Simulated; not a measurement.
The cost of calculations on InSi17N24H

The system is a supercell of composition InSi17N24H with a charge of +1 per cell. A run at the HSE06 level (43 atoms, 1×1×1 shifted k mesh) needed 88 s, on 8 threads of an Arm Neoverse V1, building on an earlier run.

Cell: 43 atoms, edges of 7.663, 7.663 and 8.778 Å, angles of 90°, 90° and 120°, 10.38 Å³ per atom. Single points with forces, run with an electronic-structure code. Settings: spin-polarised; total moment held. Each one ran with 8 threads of an Arm Neoverse V1.

Method  Basis                         k mesh         Gap (eV)  Largest force (eV/Å)  Net moment (μB)  Wall time  Notes
PBE     PAW (an earlier set), 420 eV  2×2×2 shifted  0.05      0.257                 1.00             26 s       started from an earlier run; also populations, field gradients and analysis of states
r²SCAN  PAW (an earlier set), 500 eV  1×1×1 shifted  0.27      0.304                 1.00             15 s
HSE06   PAW (an earlier set), 420 eV  1×1×1 shifted  0.77      0.748                 1.00             88 s       started from an earlier run; also populations, field gradients and analysis of states

No ratio to PBE is drawn for r²SCAN or HSE06, since the runs differ in settings. At one k point in this cell, the results of HSE06 may be off.

The HSE06 run was launched with:
    dft run input.yaml --threads 8 --pin off --max-ram 18841MiB --backend cpu --events-out ev --progress --plain --runs-dir out

Each time is the wall time of a single run on a host shared with other jobs, which makes it rough. The program was a development build of December 2026, and later builds may differ in speed. With spin, its times can include a search for a lower state. Gaps lie between the cell's highest filled and lowest empty level on the k mesh. The 1×1×1 mesh is coarse, and a denser one would cost more. Results belong to these settings; their convergence is not shown here.
